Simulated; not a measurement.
# What r²SCAN and CCSD(T) cost for GeSiH3OF3

GeSiH3OF3 (SMILES F[Si](F)(F)[O][GeH3]) has 9 atoms, and is taken here as neutral and with spin multiplicity 1. A run at the CCSD(T)/def2-SVP level (121 basis functions) needed 14 s, on 2 threads of an Intel Xeon 6975P-C (Granite Rapids). Every run below took under a minute.

Neighbour distances: Ge–O 1.79 Å, Si–F 1.59 to 1.60 Å, Si–O 1.60 Å, Ge–H 1.53 to 1.54 Å. Single points, computed with an electronic-structure code. Each run used 2 threads of an Intel Xeon 6975P-C (Granite Rapids).
- PBE0 (def2-SVPD, 178 functions; also forces): 4.5 s; energy −2741.94156 hartree, HOMO–LUMO gap 8.93 eV, dipole 3.40 D
- MP2 (def2-TZVPP, 256 functions; 18 frozen orbitals): 5.1 s; energy −2741.06105 hartree, correlation energy −1.34772 hartree
- CCSD(T) (def2-SVP, 121 functions; 18 frozen orbitals): 14 s; energy −2739.92982 hartree, correlation energy −1.09167 hartree

No ratio to PBE0/def2-SVPD is drawn for MP2/def2-TZVPP or CCSD(T)/def2-SVP, since the runs differ in settings.

Another geometry was used too. Neighbour distances: Ge–O 1.77 Å, Si–F 1.57 to 1.58 Å, Si–O 1.58 Å, Ge–H 1.49 to 1.50 Å. Single point, computed with an electronic-structure code. Settings: def2-SVP (121 functions); no search from other starts. r²SCAN-D4 took 1.2 s on 2 threads of an Intel Xeon 6975P-C (Granite Rapids). Result: energy −2742.46435 hartree, HOMO–LUMO gap 7.67 eV.

The CCSD(T)/def2-SVP run was launched with `dft run input.yaml --threads 2 --pin off --max-ram 5220MiB --events-out events.jsonl --progress --plain --runs-dir runs`.

Times are wall-clock times, each measured once on a host shared with other jobs, which makes it rough. The times of the program are those of a development build of December 2026. Unless noted, its times include a search for a lower state from other starts. The results hold for the settings shown, and need not be converged.
